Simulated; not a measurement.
# How long does PBE0 take for SiNH4Cl?

SiNH4Cl has 7 atoms, and is taken here as neutral and with spin multiplicity 1. A geometry optimisation at the PBE0-D4/def2-SVP level (70 basis functions) took 25 s, on 1 thread of an Arm Neoverse V2. Every run below took under a minute.

Neighbour distances at the start: Si–Cl 2.11 Å, Si–H 1.53 Å, N–H 1.02 to 1.04 Å. No bond of normal length joins SiHCl and NH3, which come within 2.68 Å. Geometry optimisation, run with an electronic-structure code. Settings: def2-SVP (70 functions). PBE0-D4 took 25 s on 1 thread of an Arm Neoverse V2. Result: energy −806.26130 hartree, dipole 5.92 D.

Neighbour distances at the start: Si–Cl 2.13 Å, Si–H 1.56 Å, N–H 1.03 to 1.04 Å. No bond of normal length joins SiHCl and NH3, which come within 2.66 Å. Geometry optimisation, run with an electronic-structure code. Settings: def2-SVP (70 functions). PBE took 37 s on 1 thread of an Arm Neoverse V1. Result: energy −806.18392 hartree, dipole 5.75 D.

The PBE0-D4 run was launched with `dft run input.yaml --threads 1 --pin off --max-ram 2048MiB --backend cpu --events-out ev --progress --plain --runs-dir out`.

Times are wall-clock times, each measured once on a host shared with other jobs, which makes it rough. The times of the program are those of a development build of December 2026. Unless noted, its times include a search for a lower state from other starts. Results belong to these settings; their convergence is not shown here.
